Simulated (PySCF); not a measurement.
# C8H18N2 at 2 levels of theory: results, times and hardware

C8H18N2 (SMILES CCC(C)N1CCCN1C) has 28 atoms, and is taken here as neutral and with spin multiplicity 1. An NMR calculation at the PBE0/pcSseg-1 level (260 basis functions) took 1.8 min in PySCF, on 1 thread of an Arm Neoverse N1. Every run below took under five minutes.

Neighbour distances: N–N 1.43 Å, C–N 1.45 to 1.46 Å, C–C 1.52 to 1.53 Å, C–H 1.10 to 1.11 Å. NMR calculations, run with PySCF 2.14.0 (with in-house routines). Settings: pcSseg-1 (260 functions); density fitting. Hardware for each run: 1 thread of an Arm Neoverse N1.

| Method | Mean C shielding (ppm) | Mean H shielding (ppm) | HOMO–LUMO gap (eV) | Wall time | Notes |
| --- | --- | --- | --- | --- | --- |
| PBE0 | 149.1 | 29.45 | 6.96 | 1.8 min | continuum solvent, water |
| WP04 | 134.4 | 29.86 | 6.42 | 1.8 min |  |

No ratio is drawn from the two times, since the runs differ in settings.

Times are wall-clock times, each measured once on a shared host, where other jobs can slow it. The results hold for the settings shown, and need not be converged.
